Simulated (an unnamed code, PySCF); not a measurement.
# C2H9BN2Si at 4 levels of theory: results, times and hardware

C2H9BN2Si (SMILES CB1CN[SiH2]N1) has 15 atoms, and is taken here as neutral and with spin multiplicity 1. A run at the CCSD(T)/def2-SVP level (133 basis functions) finished in 15 s in the unnamed code, on 4 threads of an Arm Neoverse V1.

Neighbour distances include: Si–N 1.72 to 1.76 Å, C–N 1.45 Å, B–N 1.41 Å, B–C 1.57 to 1.60 Å. Single points, run with the unnamed code. Each one ran with 4 threads of an Arm Neoverse V1.

| Method | Basis | Energy (hartree) | Correlation energy (hartree) | Wall time | Notes |
| --- | --- | --- | --- | --- | --- |
| MP2 | def2-TZVPP (323 functions) | −504.67506 | −0.97845 | 6.0 s | 10 frozen orbitals |
| CCSD(T) | def2-SVP (133 functions) | −504.22996 | −0.88099 | 15 s | 10 frozen orbitals |

No ratio is drawn from the two times, since the runs differ in settings.

Another geometry was used too. Neighbour distances include: Si–N 1.70 to 1.75 Å, C–N 1.46 Å, B–N 1.39 Å, B–C 1.58 to 1.60 Å. NMR calculation, computed with PySCF 2.14.0 (with in-house routines). Settings: pcSseg-1 (154 functions); density fitting; continuum solvent, methanol; B97-2. Result: mean C shielding 164.1 ppm, mean H shielding 29.25 ppm, HOMO–LUMO gap 6.83 eV.

Neighbour distances include: Si–N 1.70 to 1.75 Å, C–N 1.46 Å, B–N 1.39 Å, B–C 1.58 to 1.60 Å. Single point, run with the unnamed code. Settings: def2-SVP (133 functions); no search from other starts. r²SCAN-D4 took 1.6 s on 4 threads of an Arm Neoverse V1. Result: energy −505.16584 hartree.

The CCSD(T)/def2-SVP run was launched with `dft run input.yaml --threads 4 --pin off --max-ram 7830MiB --events-out events.jsonl --progress --plain --runs-dir runs`.

Each time is the wall time of a single run on a shared host, where other jobs can slow it. The times of the unnamed code are those of a development build of December 2026. Unless noted, its times include a search for a lower state from other starts. Results belong to these settings; their convergence is not shown here.
